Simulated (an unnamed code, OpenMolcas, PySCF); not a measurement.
# How long does CCSD(T) take for C2H4O2Si?

C2H4O2Si has 9 atoms, and is taken here as neutral and with spin multiplicity 1. A run at the CCSD(T)/def2-TZVPP level (222 basis functions) finished in 2.3 min in the unnamed code, on 2 threads of an Arm Neoverse V1.

Neighbour distances include: Si–O 1.68 Å, Si–C 2.13 Å, C–O 1.38 Å, C–C 1.32 Å. Single points, computed with the unnamed code. Each run used 2 threads of an Arm Neoverse V1.

| Method | Basis | Energy (hartree) | Correlation energy (hartree) | HOMO–LUMO gap (eV) | Dipole (D) | Wall time | Notes |
| --- | --- | --- | --- | --- | --- | --- | --- |
| LDA | def2-TZVPP (222 functions) | −515.74182 | – | 3.54 | – | 1.8 s |  |
| BLYP-D4 | def2-TZVPP (222 functions) | −518.64610 | – | 3.60 | – | 2.9 s |  |
| B97M-V | def2-TZVPP (222 functions) | −518.57225 | – | 4.07 | – | 13 s |  |
| r²SCAN-D4 | def2-TZVPP (222 functions) | −518.54629 | – | 4.22 | 2.05 | 7.0 s | also forces |
| HSE06-D4 | def2-TZVPP (222 functions) | −518.29968 | – | 4.94 | – | 4.4 s |  |
| PBE0-D4 | def2-TZVPP (222 functions) | −518.31743 | – | 5.72 | – | 3.8 s |  |
| r²SCANh-D4 | def2-TZVPP (222 functions) | −518.53112 | – | 4.98 | – | 7.5 s |  |
| B2PLYP | def2-TZVPP (222 functions) | −518.40534 | – | – | – | 7.5 s | 9 frozen orbitals |
| MP2 | def2-QZVPP (418 functions) | −517.84060 | −0.95902 | – | – | 26 s | 9 frozen orbitals |
| RPA@PBE | def2-TZVPP (222 functions) | −518.21751 | −1.41970 | – | – | 7.5 s | 9 frozen orbitals |
| CCSD(T) | def2-TZVPP (222 functions) | −517.81635 | −0.95466 | – | – | 2.3 min | 9 frozen orbitals |

At the same numerical settings on the same kind of machine, B2PLYP/def2-TZVPP took about 4.3 times as long as LDA/def2-TZVPP, RPA@PBE/def2-TZVPP about 4.3 times and CCSD(T)/def2-TZVPP about 78 times. No ratio to LDA/def2-TZVPP is drawn for r²SCAN-D4/def2-TZVPP or MP2/def2-QZVPP, since the runs differ in settings.

Neighbour distances include: Si–O 1.68 Å, Si–C 2.13 Å, C–O 1.38 Å, C–C 1.32 Å. Single points, computed with PySCF 2.14.0. Each one ran with 1 thread of an Arm Neoverse V1.

| Method | Basis | Energy (hartree) | Correlation energy (hartree) | HOMO–LUMO gap (eV) | Dipole (D) | Notes |
| --- | --- | --- | --- | --- | --- | --- |
| PBE | cc-pVDZ (94 functions) | −518.16066 | – | 3.70 | 2.00 |  |
| r²SCAN | cc-pVDZ (94 functions) | −518.42767 | – | 4.36 | 2.06 |  |
| PBE0 | cc-pVDZ (94 functions) | −518.19827 | – | 5.87 | 2.05 |  |
| B2PLYP | cc-pVDZ (94 functions) | −518.23182 | – | – | – | 9 frozen orbitals |
| MP2 | 3-21G (57 functions) | −514.38208 | −0.45713 | – | – | 9 frozen orbitals; also forces |
| CCSD(T) | cc-pVDZ (94 functions) | −517.51576 | −0.77125 | – | – | 9 frozen orbitals |

The geometry is the same as just above. Single points, run with OpenMolcas 26.06. Settings: cc-pVDZ (94 functions). Each run used 1 thread of an AMD EPYC 7R43 (Zen 3).

| Method | Energy (hartree) | Correlation energy (hartree) | HOMO–LUMO gap (eV) | Dipole (D) | Notes |
| --- | --- | --- | --- | --- | --- |
| PBE | −518.16066 | – | 3.70 | 2.00 | also forces |
| r²SCAN | −518.42767 | – | 4.36 | 2.06 | also forces |
| HF | −516.74451 | – | 12.06 | 2.20 | also forces |
| PBE0 | −518.19827 | – | 5.87 | 2.05 | also forces |
| B2PLYP | −518.23182 | – | – | – | 9 frozen orbitals |
| MP2 | −517.45870 | −0.71419 | – | – | 9 frozen orbitals |
| CCSD(T) | −517.51576 | −0.77125 | – | – | 9 frozen orbitals |

MP2 gives 93 % of the correlation energy of CCSD(T).

The CCSD(T)/def2-TZVPP run was launched with `dft run in.yaml --threads 2 --pin off --events-out ev --progress --plain --max-ram 4352MiB`.

Each time is the wall time of a single run on a shared host, where other jobs can slow it. The times of the unnamed code are those of a development build of December 2026. Unless noted, its times include a search for a lower state from other starts. The results hold for the settings shown, and need not be converged.
